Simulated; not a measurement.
# What PBE and CCSD(T) cost for AlBSiH3Cl

AlBSiH3Cl has 7 atoms, and is taken here as neutral and with spin multiplicity 1. A run at the CCSD(T)/def2-TZVPP level (199 basis functions) took 57 s, on 2 threads of an Arm Neoverse V1. Every run below took under a minute.

Neighbour distances include: Al–Si 2.36 Å, B–Cl 1.78 Å, B–Si 2.02 Å, Al–B 2.19 Å. Single points, run with an electronic-structure code. Settings: def2-TZVPP (199 functions). Each one ran with 2 threads of an Arm Neoverse V1.
- PBE-D4: 3.3 s; energy −1018.27851 hartree
- r²SCAN-D4: 7.5 s; energy −1018.68199 hartree
- B3LYP-D4: 4.2 s; energy −1018.85179 hartree
- PBE0-D4: 4.8 s; energy −1018.36659 hartree, HOMO–LUMO gap 4.51 eV
- ωB97M-V: 15 s; energy −1018.70377 hartree
- CCSD(T) (16 frozen orbitals): 57 s; energy −1017.33407 hartree, correlation energy −0.57325 hartree

On like hardware and at like settings, r²SCAN-D4 took about 2.3 times as long as PBE-D4, ωB97M-V about 4.4 times and CCSD(T) about 17 times.

The CCSD(T) run was launched with `dft run in.yaml --threads 2 --pin off --events-out ev --progress --plain --max-ram 4352MiB`.

Each time is the wall time of a single run on a host shared with other jobs, which makes it rough. The times of the program are those of a development build of December 2026. Unless noted, its times include a search for a lower state from other starts. The results hold for the settings shown, and need not be converged.
